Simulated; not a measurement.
# How long does HSE06 take for CrGa31N32?

The system is a supercell of composition CrGa31N32 with a charge of −1 per cell. A run at the HSE06 level (64 atoms, 1×1×1 shifted k mesh) took 22 s, on one NVIDIA GB200 GPU and 8 threads of an Arm Neoverse V2. Every run below took under a minute.

Cell: 64 atoms, edges of 8.996 Å, angles of 90°, 11.38 Å³ per atom. Single point with forces, populations and analysis of states, run with an electronic-structure code. Settings: plane waves to 420 eV with PAW; a 1×1×1 shifted k mesh; no spin polarisation; symmetry off. HSE06 took 22 s on one NVIDIA GB200 GPU and 8 threads of an Arm Neoverse V2. Result: gap 0.69 eV, largest force 1.691 eV/Å.

The forces show that the atoms are well away from equilibrium.

Starting cell: 64 atoms, edges of 8.996 Å, angles of 90°, 11.38 Å³ per atom. Its atoms' positions may differ from those above. Relaxation of the atoms, run with an electronic-structure code. Further output: populations. Settings: plane waves to 420 eV with PAW; a 1×1×1 shifted k mesh; spin-polarised; symmetry off. PBEsol took 12 s on one NVIDIA GB300 GPU and 8 threads of an Arm Neoverse V2. Result: gap 0.11 eV, net moment 4.00 μB.

The HSE06 run was launched with `dft run in.yaml --threads 8 --pin off --max-ram 118750MiB --runs-dir r --events-out ev --progress --plain --backend cuda --devices 0, --max-vram 170GiB`.

Each time is the wall time of a single run on a shared host, where other jobs can slow it. Other jobs may have used the GPU too. The program was a development build of December 2026, and later builds may differ in speed. With spin, its times can include a search for a lower state. Gaps lie between the cell's highest filled and lowest empty level on the k mesh. The 1×1×1 mesh is coarse, and a denser one would cost more. The results hold for the settings shown, and need not be converged.
